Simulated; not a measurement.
C9H17GeNSi: results and run times by method

C9H17GeNSi (SMILES C[Si](C)(C)[N]([GeH3])c1ccccc1) has 29 atoms, and is taken here as neutral and with spin multiplicity 1. A run at the CCSD(T)/def2-TZVPP level (638 basis functions) finished in 1.7 min, on one NVIDIA H100 GPU and 11 threads of an AMD EPYC 7R13 (Zen 3). Every run below took under five minutes.

Neighbour distances include: Ge–N 1.85 Å, Si–N 1.75 Å, Si–C 1.87 Å, C–N 1.40 Å. Single points, run with an electronic-structure code. Hardware for each run: one NVIDIA H100 GPU and 11 threads of an AMD EPYC 7R13 (Zen 3).

Method      Basis                        Energy (hartree)  Correlation energy (hartree)  HOMO–LUMO gap (eV)  Dipole (D)  Wall time  Notes
BLYP-D4     def2-TZVPP (638 functions)   −2774.57926       –                             3.96                –           4.1 s
revPBE-D4   def2-TZVPP (638 functions)   −2774.41197       –                             3.99                –           4.3 s
B97M-V      def2-TZVPP (638 functions)   −2774.23063       –                             4.42                –           4.5 s
r²SCAN-D4   def2-TZVPP (638 functions)   −2774.40411       –                             4.32                0.77        7.0 s      also forces
HSE06-D4    def2-TZVPP (638 functions)   −2773.78618       –                             5.13                –           4.4 s
PBE0-D4     def2-TZVPP (638 functions)   −2773.81847       –                             5.89                –           3.3 s
r²SCAN0-D4  def2-TZVPP (638 functions)   −2774.34374       –                             6.11                –           4.0 s
PBE-QIDH    def2-TZVPP (638 functions)   −2773.32249       –                             –                   –           6.0 s      24 frozen orbitals
MP2         def2-QZVPP (1239 functions)  −2772.21370       −2.46042                      –                   –           13 s       24 frozen orbitals
RPA@PBE     def2-TZVPP (638 functions)   −2772.93055       −3.38176                      –                   –           6.0 s      24 frozen orbitals
CCSD(T)     def2-TZVPP (638 functions)   −2771.94159       −2.25719                      –                   –           1.7 min    24 frozen orbitals

No ratio to BLYP-D4/def2-TZVPP is drawn for the higher levels, because of different settings or a GPU on a shared host.

The CCSD(T)/def2-TZVPP run was launched with:
    dft run in.yaml --threads 11 --pin off --events-out ev --progress --plain --max-ram 174080MiB --backend cuda --devices 0, --max-vram 75GiB

Times are wall-clock times, each measured once on a host shared with other jobs, which makes it rough. The times of the program are those of a development build of December 2026. Unless noted, its times include a search for a lower state from other starts. Results belong to these settings; their convergence is not shown here.
